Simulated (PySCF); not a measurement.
# C4H7: results and run times by method

C4H7 (SMILES C=[C-]CC) has 11 atoms, and is taken here with a charge of −1 and with spin multiplicity 1. A run at the B3LYP-D3(BJ)/ma-def2-TZVP level (182 basis functions) needed 4.6 s in PySCF, on 1 thread of an Arm Neoverse V2. Every run below took under a minute.

Neighbour distances: C–C 1.35 to 1.53 Å, C–H 1.10 to 1.13 Å. Single points, run with PySCF 2.14.0 (with in-house routines). Settings: ma-def2-TZVP (182 functions); density fitting. Hardware for each run: 1 thread of an Arm Neoverse V2.

| Method | Energy (hartree) | HOMO–LUMO gap (eV) | Wall time |
| --- | --- | --- | --- |
| LDA | −155.13529 | 1.68 | 9.3 s |
| PBE-D3(BJ) | −156.40522 | 1.55 | 11 s |
| TPSS-D3(BJ) | −156.65682 | 1.62 | 18 s |
| B3LYP-D3(BJ) | −156.64108 | 2.57 | 4.6 s |
| B97-2 | −156.55789 | 2.68 | 4.5 s |
| PBE0-D3(BJ) | −156.42184 | 2.87 | 4.8 s |

With matching settings and hardware, PBE0-D3(BJ) took about 0.42 times as long as PBE-D3(BJ). A ratio under one can come from fewer iterations or a quieter host. No ratio to PBE-D3(BJ) is drawn for TPSS-D3(BJ), since the runs differ in settings. The highest filled level lies above zero in at least one run, where the extra charge is then held only by the finite basis.

Each time is the wall time of a single run on a shared host, where other jobs can slow it. Results belong to these settings; their convergence is not shown here.
